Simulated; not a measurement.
Timings for MgNb4VO12: PBE and r²SCAN

The system is a periodic cell of composition MgNb4VO12. A run at the r²SCAN level (18 atoms, 5×4×3 k mesh) finished in 8.7 min, on 2 threads of an Intel Xeon at 2.5 GHz (Skylake/Cascade Lake). Every run below took under ten minutes.

Cell: 18 atoms, space group P1, edges of 5.294, 5.734 and 7.669 Å, angles of 84.7°, 89.7° and 89.8°, 12.88 Å³ per atom. Single points with forces, stress, populations and field gradients, run with an electronic-structure code. Settings: a 5×4×3 k mesh; spin-polarised. Each run used 2 threads of an Intel Xeon at 2.5 GHz (Skylake/Cascade Lake).

Method  Basis        Gap (eV)  Pressure (GPa)  Largest force (eV/Å)  Net moment (μB)  Wall time  Notes
PBE+U   PAW, 420 eV  1.63      −4.2            0.607                 3.00             4.6 min    U = 4.1 eV on V
r²SCAN  PAW, 500 eV  0.76      −9.3            0.720                 3.00             8.7 min

No cost ratio is given, since the runs differ in settings. The forces show that the atoms are well away from equilibrium.

The r²SCAN run was launched with:
    dft run input.yaml --threads 2 --pin off --max-ram 5120MiB --backend cpu --events-out ev --progress --plain --runs-dir out

Times are wall-clock times, each measured once on a shared host, where other jobs can slow it. The program was a development build of December 2026, and later builds may differ in speed. With spin, its times can include a search for a lower state. Gaps are read on the k mesh, which can miss the band edges. Results belong to these settings; their convergence is not shown here.
